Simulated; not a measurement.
# CH2BO2 at 2 levels of theory: results, times and hardware

CH2BO2 (SMILES BO[C-]=O) has 6 atoms, and is taken here with a charge of −1 and with spin multiplicity 1. A run at the r²SCAN-D4/def2-SVPD level (102 basis functions) took 3.3 s, on 1 thread of an Intel Xeon at 2.5 GHz (Skylake/Cascade Lake). Every run below took under ten seconds.

Neighbour distances: C–O 1.21 to 1.66 Å, B–O 1.29 Å, B–H 1.21 Å. Single points, run with an electronic-structure code. Hardware for each run: 1 thread of an Intel Xeon at 2.5 GHz (Skylake/Cascade Lake).

| Method | Basis | Energy (hartree) | Wall time | Notes |
| --- | --- | --- | --- | --- |
| r²SCAN-D4 | def2-SVPD (102 functions) | −214.36465 | 3.3 s | no search from other starts |
| HF | STO-3G (22 functions) | −210.48357 | 0.26 s |  |

No cost ratio is given, since the runs differ in settings.

The r²SCAN-D4/def2-SVPD run was launched with `dft run input.yaml --threads 1 --pin off --max-ram 2610MiB --events-out events.jsonl --progress --plain --runs-dir runs`.

Times are wall-clock times, each measured once on a shared host, where other jobs can slow it. The program was a development build of December 2026, and later builds may differ in speed. Unless noted, its times include a search for a lower state from other starts. Results belong to these settings; their convergence is not shown here.
